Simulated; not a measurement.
C3H10AlCl: results and run times by method

C3H10AlCl has 15 atoms, and is taken here as neutral and with spin multiplicity 1. A run at the CCSD(T)/def2-TZVPP level (317 basis functions) took 2.3 min, on 8 threads of an AMD EPYC 7B13 (Zen 3). Every run below took under five minutes.

Neighbour distances: Al–Cl 2.12 Å, Al–C 1.94 Å, C–H 1.09 to 1.10 Å. No bond of normal length joins C2H6AlCl and CH4, which come within 2.57 Å. The geometry need not be a minimum. Single points, computed with an electronic-structure code. Each one ran with 8 threads of an AMD EPYC 7B13 (Zen 3).

Method     Basis                       Energy (hartree)  Correlation energy (hartree)  HOMO–LUMO gap (eV)  Wall time  Notes
BLYP-D4    def2-TZVPP (317 functions)  −823.06490        –                             –                   1.4 s
PBE-D4     def2-TZVPP (317 functions)  −822.62605        –                             –                   1.4 s
B97M-V     def2-TZVPP (317 functions)  −822.95789        –                             –                   4.3 s
r²SCAN-D4  def2-TZVPP (317 functions)  −822.99597        –                             –                   2.3 s
HF         STO-3G (43 functions)       −811.76595        –                             –                   0.15 s
B3LYP-D4   def2-TZVPP (317 functions)  −823.19683        –                             –                   2.0 s
PBE0-D4    def2-TZVPP (317 functions)  −822.71490        –                             7.69                2.3 s
ωB97M-V    def2-TZVPP (317 functions)  −823.00283        –                             –                   4.9 s
B2PLYP     def2-TZVPP (317 functions)  −822.75899        –                             –                   3.9 s      13 frozen orbitals
MP2        def2-QZVPP (611 functions)  −821.91842        −0.88939                      –                   19 s       13 frozen orbitals
RPA@PBE    def2-TZVPP (317 functions)  −822.38656        −1.43481                      –                   3.6 s      13 frozen orbitals
CCSD(T)    def2-TZVPP (317 functions)  −821.93447        −0.93138                      –                   2.3 min    13 frozen orbitals

At the same numerical settings on the same kind of machine, B2PLYP/def2-TZVPP took about 2.8 times as long as PBE-D4/def2-TZVPP, RPA@PBE/def2-TZVPP about 2.6 times and CCSD(T)/def2-TZVPP about 96 times. No ratio to PBE-D4/def2-TZVPP is drawn for MP2/def2-QZVPP, since the runs differ in settings.

The CCSD(T)/def2-TZVPP run was launched with:
    dft run in.yaml --threads 8 --pin off --events-out ev --progress --plain --max-ram 19148MiB

Times are wall-clock times, each measured once on a shared host, where other jobs can slow it. The times of the program are those of a development build of December 2026. Unless noted, its times include a search for a lower state from other starts. Results belong to these settings; their convergence is not shown here.
